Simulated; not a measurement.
# Ni2S at 8 levels of theory: results, times and hardware

Ni2S has 3 atoms, and is taken here as neutral and with spin multiplicity 5, which need not be its ground state. A run at the RPA@PBE/def2-TZVP level (127 basis functions) took 6.0 s, on 4 threads of an Arm Neoverse V1, building on an earlier run. Every run below took under five minutes.

Neighbour distances: Ni–Ni 2.29 Å, Ni–S 2.18 Å. Single points, computed with an electronic-structure code. Settings: def2-TZVP (127 functions); unrestricted; no search from other starts; started from an earlier run. Each one ran with 4 threads of an Arm Neoverse V1.

| Method | Energy (hartree) | Correlation energy (hartree) | Wall time | Notes |
| --- | --- | --- | --- | --- |
| PBE-D4 | −3414.25940 | – | 7.0 s |  |
| B97M-V | −3414.13391 | – | 56 s |  |
| r²SCAN-D4 | −3414.82852 | – | 35 s |  |
| HF | −3411.23557 | – | 20 s |  |
| LC-ωPBE | −3414.30958 | – | 36 s |  |
| r²SCAN0-D4 | −3414.70100 | – | 28 s |  |
| ωB97M-V | −3414.65249 | – | 2.4 min |  |
| RPA@PBE | −3412.94861 | −2.13077 | 6.0 s | 15 frozen orbitals |

No ratio to PBE-D4 is drawn for the higher levels, because of a start from an earlier run. ⟨S²⟩ of the unrestricted determinant reaches 6.56, against 6.00 for a pure spin state.

The RPA@PBE run was launched with `dft run in.yaml --threads 4 --pin off --events-out ev --progress --plain --max-ram 3916MiB`.

Each time is the wall time of a single run on a shared host, where other jobs can slow it. The program was a development build of December 2026, and later builds may differ in speed. Results belong to these settings; their convergence is not shown here.
